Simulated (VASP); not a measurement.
# BeZr2Mo3 at 2 levels of theory: results, times and hardware

The system is a crystal of composition BeZr2Mo3. A run at the r²SCAN level (6 atoms, 12×12×4 k mesh) took 20 min in VASP, with 1 MPI rank on an Intel Xeon.

Cell: 6 atoms, space group P-3m1, edges of 3.205, 3.205 and 11.384 Å, angles of 90°, 90° and 120°, 16.88 Å³ per atom. Single points with forces and stress, computed with VASP 6.6.1. Settings: a 12×12×4 k mesh; no spin polarisation.

| Method | Basis | Gap (eV) | Pressure (GPa) | Largest force (eV/Å) | Wall time | Hardware |
| --- | --- | --- | --- | --- | --- | --- |
| PBE | PAW (Be, Mo_sv, Zr_sv), 600 eV | none | 0.2 | 0.008 | 5.6 min | 1 MPI rank, AMD EPYC (Zen 5) |
| r²SCAN | PAW (Be, Mo_sv, Zr_sv), 660 eV | none | −0.7 | 0.029 | 20 min | 1 MPI rank, Intel Xeon |

No cost ratio is given, since the runs differ in hardware and settings. The time of r²SCAN includes a first step with PBE, which took 5.5 min.

Each step of the r²SCAN run was launched with `mpirun -np 1 vasp_std > vasp.out`.

Times are wall-clock times, each measured once on a shared host, where other jobs can slow it. Results belong to these settings; their convergence is not shown here.
